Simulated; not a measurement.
CH2Cl2FGe at 2 levels of theory: results, times and hardware

CH2Cl2FGe (SMILES [F][Ge-]1[Cl+]C[Cl+]1) has 7 atoms, and is taken here with a charge of +1 and with spin multiplicity 1. A run at the r²SCAN-D4/def2-SVP level (106 basis functions) finished in 1.1 s, on 2 threads of an Intel Xeon 6975P-C (Granite Rapids). Every run below took under ten seconds.

Neighbour distances: Ge–Cl 2.60 Å, Ge–F 1.76 Å, C–Cl 1.77 Å, C–H 1.09 Å. Single points, run with an electronic-structure code. Each one ran with 2 threads of an Intel Xeon 6975P-C (Granite Rapids).

Method     Basis                     Energy (hartree)  HOMO–LUMO gap (eV)  Wall time  Notes
r²SCAN-D4  def2-SVP (106 functions)  −3135.51653       5.08                1.1 s      no search from other starts
HF         STO-3G (48 functions)     −3097.31209       –                   0.24 s

No ratio is drawn from the two times, since the runs differ in settings.

The r²SCAN-D4/def2-SVP run was launched with:
    dft run input.yaml --threads 2 --pin off --max-ram 4350MiB --events-out events.jsonl --progress --plain --runs-dir runs

Times are wall-clock times, each measured once on a shared host, where other jobs can slow it. The program was a development build of December 2026, and later builds may differ in speed. Unless noted, its times include a search for a lower state from other starts. Results belong to these settings; their convergence is not shown here.
